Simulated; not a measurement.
# How long does r²SCAN take for Ba2As?

The system is a crystal of composition Ba2As. A relaxation of cell and atoms at the r²SCAN level (3 atoms, 6×6×6 k mesh) needed 85 s, on 1 thread of a virtual AMD Turin (Zen 5). Every run below took under five minutes.

Starting cell: 3 atoms, space group R-3m, edges of 7.216 Å, angles of 36°, 38.76 Å³ per atom. Relaxations of cell and atoms, run with an electronic-structure code. Settings: a 6×6×6 k mesh; no spin polarisation.
- PBE (plane waves to 420 eV with PAW): 46 s on 1 thread of an Arm Neoverse V1; relaxed volume 52.50 Å³/atom, no gap
- r²SCAN (plane waves to 500 eV with PAW): 85 s on 1 thread of a virtual AMD Turin (Zen 5); relaxed volume 53.94 Å³/atom, no gap

No cost ratio is given, since the runs differ in hardware and settings.

The r²SCAN run was launched with `dft run input.yaml --threads 1 --pin off --max-ram 3072MiB --backend cpu --events-out ev --progress --plain --runs-dir out`.

Each time is the wall time of a single run on a shared host, where other jobs can slow it. The times of the program are those of a development build of December 2026. The results hold for the settings shown, and need not be converged.
